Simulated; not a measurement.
# How long does r²SCAN take for C3H7GeNO?

C3H7GeNO (SMILES C[O][GeH2][CH2]C#N) has 13 atoms, and is taken here as neutral and with spin multiplicity 1. A run at the r²SCAN-D4/def2-SVP level (137 basis functions) took 1.6 s, on 4 threads of an Arm Neoverse V2. Every run below took under ten seconds.

Neighbour distances include: Ge–O 1.74 Å, Ge–C 2.01 Å, C–O 1.41 Å, C–N 1.14 Å. Single points, computed with an electronic-structure code. Hardware for each run: 4 threads of an Arm Neoverse V2.

| Method | Basis | Energy (hartree) | Wall time | Notes |
| --- | --- | --- | --- | --- |
| r²SCAN-D4 | def2-SVP (137 functions) | −2324.89535 | 1.6 s | no search from other starts |
| HF | STO-3G (50 functions) | −2295.63816 | 0.18 s |  |

No ratio is drawn from the two times, since the runs differ in settings.

The r²SCAN-D4/def2-SVP run was launched with `dft run input.yaml --threads 4 --pin off --max-ram 7830MiB --events-out events.jsonl --progress --plain --runs-dir runs`.

Each time is the wall time of a single run on a shared host, where other jobs can slow it. The program was a development build of December 2026, and later builds may differ in speed. Unless noted, its times include a search for a lower state from other starts. The results hold for the settings shown, and need not be converged.
